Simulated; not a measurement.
# What PBE and PBE0 cost for NbO4

NbO4 has 5 atoms, and is taken here with a charge of −3 and with spin multiplicity 3, which need not be its ground state. A run at the PBE0-D4/def2-TZVPD level (200 basis functions) took 1.8 min, on 4 threads of an Intel Xeon at 2.5 GHz. Every run below took under five minutes.

Neighbour distances: Nb–O 1.90 Å. Single points, computed with an electronic-structure code. Settings: def2-TZVPD (200 functions); unrestricted; no search from other starts; core potential. Hardware for each run: 4 threads of an Intel Xeon at 2.5 GHz.

| Method | Energy (hartree) | Wall time | Notes |
| --- | --- | --- | --- |
| PBE-D4 | −357.59837 | 86 s | started from an earlier run |
| r²SCAN-D4 | −357.73716 | 2.4 min | started from an earlier run |
| PBE0-D4 | −357.49181 | 1.8 min |  |

No ratio to PBE-D4 is drawn for r²SCAN-D4 or PBE0-D4, because of different settings or a start from an earlier run. The highest filled level lies above zero in at least one run, where the extra charge is then held only by the finite basis.

The PBE0-D4 run was launched with `dft run in.yaml --threads 4 --pin off --events-out ev --progress --plain --max-ram 3916MiB`.

Times are wall-clock times, each measured once on a shared host, where other jobs can slow it. The program was a development build of December 2026, and later builds may differ in speed. The results hold for the settings shown, and need not be converged.
